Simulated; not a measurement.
# How long does r²SCAN take for C2H2FSe?

C2H2FSe (SMILES C#C[SeH+]F) has 6 atoms, and is taken here with a charge of +1 and with spin multiplicity 1. A run at the r²SCAN-D4/def2-SVP level (84 basis functions) finished in 1.4 s, on 2 threads of an Arm Neoverse V1. Every run below took under ten seconds.

Neighbour distances include: Se–F 1.75 Å, C–Se 1.82 Å, C–C 1.20 Å, Se–H 1.47 Å. Single points, computed with an electronic-structure code. Each one ran with 2 threads of an Arm Neoverse V1.
- r²SCAN-D4 (def2-SVP, 84 functions; no search from other starts): 1.4 s; energy −2577.84166 hartree
- HF (STO-3G, 35 functions): 0.14 s; energy −2547.16388 hartree

No ratio is drawn from the two times, since the runs differ in settings.

The r²SCAN-D4/def2-SVP run was launched with `dft run input.yaml --threads 2 --pin off --max-ram 4350MiB --events-out events.jsonl --progress --plain --runs-dir runs`.

Times are wall-clock times, each measured once on a shared host, where other jobs can slow it. The program was a development build of December 2026, and later builds may differ in speed. Unless noted, its times include a search for a lower state from other starts. Results belong to these settings; their convergence is not shown here.
